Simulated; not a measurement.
# The cost of calculations on C2H2AlN

C2H2AlN (SMILES N=C=[CH][Al]) has 6 atoms, and is taken here as neutral and with spin multiplicity 1. A run at the CCSD(T)/def2-TZVPP level (163 basis functions) needed 19 s, on 2 threads of an Arm Neoverse V1. Every run below took under a minute.

Neighbour distances include: Al–C 1.99 Å, C–N 1.22 Å, C–C 1.30 Å, N–H 1.01 Å. Single points, run with an electronic-structure code. Hardware for each run: 2 threads of an Arm Neoverse V1.

| Method | Basis | Energy (hartree) | Wall time | Notes |
| --- | --- | --- | --- | --- |
| r²SCAN-D4 | def2-SVP (70 functions) | −374.24613 | 1.1 s | no search from other starts |
| HF | STO-3G (26 functions) | −368.58717 | 0.10 s |  |

No cost ratio is given, since the runs differ in settings.

Another geometry was used too. Neighbour distances include: Al–C 1.98 Å, C–N 1.22 Å, C–C 1.32 Å, N–H 1.02 Å. Single point, run with an electronic-structure code. Settings: def2-TZVPP (163 functions). CCSD(T) (8 frozen orbitals) took 19 s on 2 threads of an Arm Neoverse V1. Result: energy −373.87252 hartree, correlation energy −0.61090 hartree.

The CCSD(T)/def2-TZVPP run was launched with `dft run input.yaml --threads 2 --pin off --max-ram 4350MiB --events-out events.jsonl --progress --plain --runs-dir runs`.

Each time is the wall time of a single run on a host shared with other jobs, which makes it rough. The program was a development build of December 2026, and later builds may differ in speed. Unless noted, its times include a search for a lower state from other starts. The results hold for the settings shown, and need not be converged.
